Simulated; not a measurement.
# Timings for CuH4: PBE, CCSDT(Q) and more

CuH4 has 5 atoms, and is taken here with a charge of +1 and with spin multiplicity 1. A run at the CCSDT(Q)/def2-TZVPP level (120 basis functions) finished in 19 s, on one NVIDIA H100 GPU and 2 threads of an AMD EPYC 7R13 (Zen 3).

Neighbour distances: Cu–H 1.57 Å. Single points, run with an electronic-structure code.

| Method | Basis | Energy (hartree) | Correlation energy (hartree) | HOMO–LUMO gap (eV) | Wall time | Hardware | Notes |
| --- | --- | --- | --- | --- | --- | --- | --- |
| LDA | def2-SVP (51 functions) | −1639.51358 | – | – | 0.51 s | 1 thread, Arm Neoverse V2 |  |
| PBE | def2-SVP (51 functions) | −1642.07004 | – | 4.40 | 0.90 s | 1 thread, Arm Neoverse V2 |  |
| r²SCAN | def2-SVP (51 functions) | −1642.31482 | – | – | 1.8 s | 1 thread, Arm Neoverse V2 |  |
| HF | def2-SVP (51 functions) | −1640.67223 | – | – | 0.78 s | 1 thread, Arm Neoverse V2 | unrestricted |
| B3LYP | def2-SVP (51 functions) | −1642.38128 | – | – | 1.1 s | 1 thread, Arm Neoverse V2 |  |
| PBE0 | def2-SVP (51 functions) | −1642.07791 | – | 7.24 | 0.96 s | 1 thread, Arm Neoverse V2 |  |
| ωB97M-V | def2-SVP (51 functions) | −1642.21582 | – | 11.80 | 4.4 s | 1 thread, Arm Neoverse V2 |  |
| B2PLYP | def2-SVP (51 functions) | −1641.98350 | – | – | 1.8 s | 1 thread, Arm Neoverse V2 | 9 frozen orbitals |
| MP2 | def2-SVP (51 functions) | −1641.12600 | −0.45377 | – | 0.84 s | 1 thread, Arm Neoverse V2 | 5 frozen orbitals; unrestricted |
| RPA@PBE | def2-SVP (51 functions) | −1641.15463 | −0.50495 | – | 1.6 s | 1 thread, Arm Neoverse V2 | 9 frozen orbitals |
| CCSD(T) | def2-SVP (51 functions) | −1641.03795 | −0.36572 | – | 0.66 s | 1 thread, Arm Neoverse V2 | 9 frozen orbitals |
| CCSD(T) | def2-TZVPP (120 functions) | −1641.45281 | −0.54617 | – | 31 s | 1 thread, AMD EPYC 7R13 (Zen 3) | 9 frozen orbitals; also forces |
| CCSDT(Q) | def2-SVP (51 functions) | −1641.03534 | −0.36310 | – | 14 s | 1 thread, Arm Neoverse V2 | 9 frozen orbitals |
| CCSDT(Q) | def2-TZVPP (120 functions) | −1641.45128 | −0.54464 | – | 19 s | 1 × NVIDIA H100 + 2 threads, AMD EPYC 7R13 (Zen 3) | 9 frozen orbitals |

At the same numerical settings on the same kind of machine, B2PLYP/def2-SVP took about as long as r²SCAN/def2-SVP, RPA@PBE/def2-SVP about 0.88 times as long and CCSDT(Q)/def2-SVP about 7.8 times as long. A ratio under one can come from fewer iterations or a quieter host. No ratio to r²SCAN/def2-SVP is drawn for some of the others, because of different hardware or settings or a very short run. CCSDT(Q)/def2-TZVPP lies 1.53 millihartree above CCSD(T)/def2-TZVPP.

The CCSDT(Q)/def2-TZVPP run was launched with `dft run in.yaml --threads 2 --pin off --events-out ev --progress --plain --max-ram 24576MiB --backend cuda --devices 0, --max-vram 18GiB`.

Each time is the wall time of a single run on a host shared with other jobs, which makes it rough. Other jobs may have used the GPU too. The times of the program are those of a development build of December 2026. Unless noted, its times include a search for a lower state from other starts. The results hold for the settings shown, and need not be converged.
